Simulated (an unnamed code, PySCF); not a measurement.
W3: results and run times by method

W3 has 3 atoms, and is taken here with a charge of +1 and with spin multiplicity 2. A run at the RPA@PBE/def2-TZVP level (120 basis functions) took 4.4 s in the unnamed code, on 4 threads of an Arm Neoverse V2, building on an earlier run.

Neighbour distances: W–W 2.28 to 2.33 Å. Single points, run with the unnamed code. Settings: def2-TZVP (120 functions); unrestricted; no search from other starts; core potential; started from an earlier run. Each run used 4 threads of an Arm Neoverse V2.

Method        Energy (hartree)  Correlation energy (hartree)  Wall time  Notes
LDA           −200.59381        –                             1.5 s
PBE-D4        −201.04226        –                             2.8 s
r²SCAN-D4     −200.98395        –                             6.5 s      also forces
B3LYP-D4      −200.93754        –                             3.6 s
CAM-B3LYP-D4  −200.64863        –                             8.5 s
LC-ωPBE       −200.79399        –                             9.5 s
RPA@PBE       −200.17954        −1.61777                      4.4 s      no frozen orbitals

No ratio to PBE-D4 is drawn for the higher levels, because of different settings or a start from an earlier run. ⟨S²⟩ of the unrestricted determinant reaches 2.35, against 0.75 for a pure spin state.

Another geometry was used too. Neighbour distances: W–W 2.29 to 2.36 Å. Single points with forces, run with PySCF 2.14.0. Settings: W def2-SVP with ECP60 (96 functions); unrestricted; density fitting; started from an earlier run. Each run used 2 threads of an Intel Xeon Platinum 8488C (Sapphire Rapids).

Method  Energy (hartree)
revPBE  −201.10972
r²SCAN  −200.95437
HF      −198.68228
TPSSh   −200.82157

No ratio to revPBE is drawn for r²SCAN or TPSSh, because of a start from an earlier run. ⟨S²⟩ of the unrestricted determinant reaches 3.96, against 0.75 for a pure spin state.

The RPA@PBE/def2-TZVP run was launched with:
    dft run in.yaml --threads 4 --pin off --events-out ev --progress --plain --max-ram 3916MiB

Each time is the wall time of a single run on a host shared with other jobs, which makes it rough. The unnamed code was a development build of December 2026, and later builds may differ in speed. The results hold for the settings shown, and need not be converged.
